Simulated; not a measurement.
B64SbN63 at 3 levels of theory: results, times and hardware

The system is a supercell of composition B64SbN63 with a charge of +1 per cell. A run at the HSE06 level (128 atoms, 1×1×1 shifted k mesh) took 60 s, on one NVIDIA H100 GPU and 4 threads of an AMD EPYC 7R13 (Zen 3), building on an earlier run. Every run below took under five minutes.

Cell: 128 atoms, edges of 9.953, 9.953 and 12.991 Å, angles of 90°, 90° and 120°, 8.71 Å³ per atom. Single points with forces, computed with an electronic-structure code. Settings: spin-polarised; total moment held. Each one ran with one NVIDIA H100 GPU and 4 threads of an AMD EPYC 7R13 (Zen 3).

Method  Basis                         k mesh         Gap (eV)  Largest force (eV/Å)  Net moment (μB)  Wall time  Notes
PBE     PAW (an earlier set), 420 eV  2×2×2 shifted  0.38      0.097                 1.00             24 s       started from an earlier run; also populations, field gradients and analysis of states
r²SCAN  PAW (an earlier set), 500 eV  1×1×1 shifted  0.72      0.215                 1.00             5.4 s
HSE06   PAW (an earlier set), 420 eV  1×1×1 shifted  1.39      0.313                 1.00             60 s       started from an earlier run; also populations, field gradients and analysis of states

No ratio to PBE is drawn for r²SCAN or HSE06, since the runs differ in settings.

Each time is the wall time of a single run on a shared host, where other jobs can slow it. Other jobs may have used the GPU too. The times of the program are those of a development build of December 2026. With spin, its times can include a search for a lower state. Gaps lie between the cell's highest filled and lowest empty level on the k mesh. The 1×1×1 mesh is coarse, and a denser one would cost more. Results belong to these settings; their convergence is not shown here.
